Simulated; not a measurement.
Timings for C6H5NO2: r²SCAN, CCSD(T) and more

C6H5NO2 (SMILES C#Cc1ncc(OC)o1) has 14 atoms, and is taken here as neutral and with spin multiplicity 1. A run at the CCSD(T)/def2-SVP level (151 basis functions) finished in 2.3 min, on 2 threads of an Intel Xeon at 2.5 GHz (Skylake/Cascade Lake).

Neighbour distances: C–O 1.32 to 1.41 Å, C–N 1.30 to 1.37 Å, C–C 1.21 to 1.41 Å, C–H 1.07 to 1.10 Å. Single points, run with an electronic-structure code. Each one ran with 2 threads of an Intel Xeon at 2.5 GHz (Skylake/Cascade Lake).

Method   Basis                       Energy (hartree)  Correlation energy (hartree)  Wall time  Notes
MP2      def2-TZVPP (349 functions)  −435.94557        −1.59217                      42 s       9 frozen orbitals
CCSD(T)  def2-SVP (151 functions)    −435.23416        −1.38269                      2.3 min    9 frozen orbitals

No cost ratio is given, since the runs differ in settings.

Another geometry was used too. Neighbour distances: C–O 1.33 to 1.42 Å, C–N 1.30 to 1.36 Å, C–C 1.20 to 1.40 Å, C–H 1.05 to 1.09 Å. Single point, computed with an electronic-structure code. Settings: def2-SVP (151 functions); no search from other starts. r²SCAN-D4 took 5.4 s on 2 threads of an Intel Xeon at 2.5 GHz (Skylake/Cascade Lake). Result: energy −436.17643 hartree, HOMO–LUMO gap 3.79 eV.

The CCSD(T)/def2-SVP run was launched with:
    dft run input.yaml --threads 2 --pin off --max-ram 5220MiB --events-out events.jsonl --progress --plain --runs-dir runs

Times are wall-clock times, each measured once on a shared host, where other jobs can slow it. The times of the program are those of a development build of December 2026. Unless noted, its times include a search for a lower state from other starts. The results hold for the settings shown, and need not be converged.
